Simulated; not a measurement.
Timings for La5ScO9: PBE, HSE06 and more

The system is a crystal of composition La5ScO9. A run at the HSE06 level (15 atoms, 4×4×2 k mesh) needed 2.3 min, on one NVIDIA H100 GPU and 2 threads of an AMD EPYC 7R13 (Zen 3). Every run below took under five minutes.

Cell: 15 atoms, space group Cm, edges of 7.076, 7.076 and 9.636 Å, angles of 94.6°, 94.6° and 31.4°, 16.70 Å³ per atom. Single points with forces, stress and bands on a path, computed with an electronic-structure code. Settings: no spin polarisation. Each one ran with one NVIDIA H100 GPU and 2 threads of an AMD EPYC 7R13 (Zen 3).

Method  Basis        k mesh  Gap (eV)  Pressure (GPa)  Largest force (eV/Å)  Wall time
PBE     PAW, 420 eV  8×8×4   3.63      1.3             0.084                 29 s
r²SCAN  PAW, 500 eV  8×8×4   4.07      0.0             0.005                 17 s
HSE06   PAW, 420 eV  4×4×2   5.11      −1.0            0.287                 2.3 min
PBE0    PAW, 420 eV  4×4×2   5.86      −1.0            0.266                 2.2 min

No ratio to PBE is drawn for r²SCAN, HSE06 or PBE0, since the runs differ in settings.

Starting cell: 15 atoms, space group Cm, edges of 7.100, 7.100 and 9.730 Å, angles of 93.9°, 93.9° and 31.4°, 16.99 Å³ per atom. Relaxation of cell and atoms, computed with an electronic-structure code. Further output: fields on a grid. Settings: plane waves to 500 eV with PAW; a 6×6×4 k mesh; no spin polarisation. r²SCAN took 93 s on one NVIDIA H100 GPU and 2 threads of an AMD EPYC 7R13 (Zen 3). Result: relaxed volume 16.70 Å³/atom, gap 4.07 eV.

Times are wall-clock times, each measured once on a host shared with other jobs, which makes it rough. Other jobs may have used the GPU too. The program was a development build of December 2026, and later builds may differ in speed. Gaps are read on the k mesh, which can miss the band edges. Results belong to these settings; their convergence is not shown here.
